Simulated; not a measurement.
GeSiH3ClF: results and run times by method

GeSiH3ClF (SMILES F[SiH2][GeH+][Cl]) has 7 atoms, and is taken here with a charge of +1 and with spin multiplicity 1. A run at the CCSD(T)/def2-SVP level (97 basis functions) finished in 24 s, on 1 thread of an AMD EPYC (Zen 3). Every run below took under a minute.

Neighbour distances include: Ge–Cl 2.09 Å, Ge–Si 2.45 Å, Si–F 1.61 Å, Ge–H 1.53 Å. Single points, run with an electronic-structure code. Each one ran with 1 thread of an AMD EPYC (Zen 3).

Method   Basis                       Energy (hartree)  Correlation energy (hartree)  HOMO–LUMO gap (eV)  Wall time  Notes
PBE0     def2-TZVPD (210 functions)  −2927.56985       –                             5.07                35 s       also forces
MP2      def2-TZVPP (205 functions)  −2925.65207       −0.77741                      –                   17 s       20 frozen orbitals
CCSD(T)  def2-SVP (97 functions)     −2924.87409       −0.66571                      –                   24 s       20 frozen orbitals

No ratio to PBE0/def2-TZVPD is drawn for MP2/def2-TZVPP or CCSD(T)/def2-SVP, since the runs differ in settings.

Another geometry was used too. Neighbour distances include: Ge–Cl 2.06 Å, Ge–Si 2.57 Å, Si–F 1.58 Å, Ge–H 1.59 Å. Single point, run with an electronic-structure code. Settings: def2-SVP (97 functions); no search from other starts. r²SCAN-D4 took 6.3 s on 1 thread of an AMD EPYC (Zen 3). Result: energy −2927.43550 hartree, HOMO–LUMO gap 3.40 eV.

The CCSD(T)/def2-SVP run was launched with:
    dft run input.yaml --threads 1 --pin off --max-ram 2610MiB --events-out events.jsonl --progress --plain --runs-dir runs

Times are wall-clock times, each measured once on a shared host, where other jobs can slow it. The times of the program are those of a development build of December 2026. Unless noted, its times include a search for a lower state from other starts. Results belong to these settings; their convergence is not shown here.
